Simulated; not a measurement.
How long does CCSD(T) take for CHBSn?

CHBSn (SMILES [B]1=[Sn]=[CH]1) has 4 atoms, and is taken here as neutral and with spin multiplicity 1. A run at the CCSD(T)/def2-TZVPP level (126 basis functions) needed 23 s, on 1 thread of an Intel Xeon Platinum 8259CL (Cascade Lake). Every run below took under a minute.

Neighbour distances: Sn–C 2.34 Å, B–Sn 2.11 Å, B–C 1.37 Å, C–H 1.09 Å. Single points, computed with an electronic-structure code. Settings: core potential. Each one ran with 1 thread of an Intel Xeon Platinum 8259CL (Cascade Lake).

Method   Basis                       Energy (hartree)  Correlation energy (hartree)  HOMO–LUMO gap (eV)  Dipole (D)  Wall time  Notes
PBE0     def2-TZVPD (139 functions)  −277.69863        –                             4.36                2.16        6.0 s      also forces
CCSD(T)  def2-TZVPP (126 functions)  −276.98329        −0.58793                      –                   –           23 s       6 frozen orbitals

No cost ratio is given, since the runs differ in settings.

Another geometry was used too. Neighbour distances: Sn–C 2.37 Å, B–Sn 2.09 Å, B–C 1.38 Å, C–H 1.07 Å. Single point, run with an electronic-structure code. Settings: def2-SVP (59 functions); no search from other starts; core potential. r²SCAN-D4 took 1.2 s on 1 thread of an Intel Xeon Platinum 8259CL (Cascade Lake). Result: energy −277.73787 hartree.

The CCSD(T)/def2-TZVPP run was launched with:
    dft run input.yaml --threads 1 --pin off --max-ram 2610MiB --events-out events.jsonl --progress --plain --runs-dir runs

Each time is the wall time of a single run on a host shared with other jobs, which makes it rough. The times of the program are those of a development build of December 2026. Unless noted, its times include a search for a lower state from other starts. The results hold for the settings shown, and need not be converged.
